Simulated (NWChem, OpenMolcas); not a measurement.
How long does CCSD take for CHF2I?

CHF2I (SMILES FC(F)I) has 5 atoms, and is taken here as neutral and with spin multiplicity 1. A run at the CCSD/def2-SVPD level (109 basis functions) took 7.7 min in OpenMolcas, on 1 thread of an Arm Neoverse V2.

Neighbour distances: C–I 2.15 Å, C–F 1.33 Å, C–H 1.09 Å. Single points, computed with OpenMolcas 26.06. Settings: core potential. Each one ran with 1 thread of an Arm Neoverse V2.

Method  Basis                      Energy (hartree)  Correlation energy (hartree)  HOMO–LUMO gap (eV)  Dipole (D)  Wall time  Notes
HF      def2-TZVP (149 functions)  −534.07470        –                             12.64               1.50        44 s       also forces
B3LYP   def2-SVPD (109 functions)  −536.00792        –                             5.93                1.30        41 s       also forces
PBE0    def2-SVP (73 functions)    −535.67163        –                             6.62                1.33        14 s       also forces
TPSSh   def2-TZVP (149 functions)  −536.09996        –                             5.48                1.26        94 s       also forces
CCSD    def2-SVPD (109 functions)  −534.45804        −0.67561                      –                   –           7.7 min    7 frozen orbitals; Cholesky decomposition

At the same numerical settings on the same kind of machine, TPSSh/def2-TZVP took about 2.1 times as long as HF/def2-TZVP. No ratio to HF/def2-TZVP is drawn for B3LYP/def2-SVPD, PBE0/def2-SVP or CCSD/def2-SVPD, since the runs differ in settings.

The geometry is the same as above. Single points, run with NWChem 7.3.0.

Method  Basis                      Energy (hartree)  HOMO–LUMO gap (eV)  Dipole (D)  Hardware                                               Notes
SVWN5   STO-3G (43 functions)      −7080.07108       –                   2.11        1 thread, Intel Xeon Platinum 8488C (Sapphire Rapids)
B3LYP   def2-SVPD (109 functions)  −536.00792        5.93                1.30        1 thread, AMD EPYC 9R45 (Zen 5)                        core potential; also forces

The CCSD/def2-SVPD run was launched with:
    pymolcas calc.inp > calc.log

Each time is the wall time of a single run on a host shared with other jobs, which makes it rough. The results hold for the settings shown, and need not be converged.
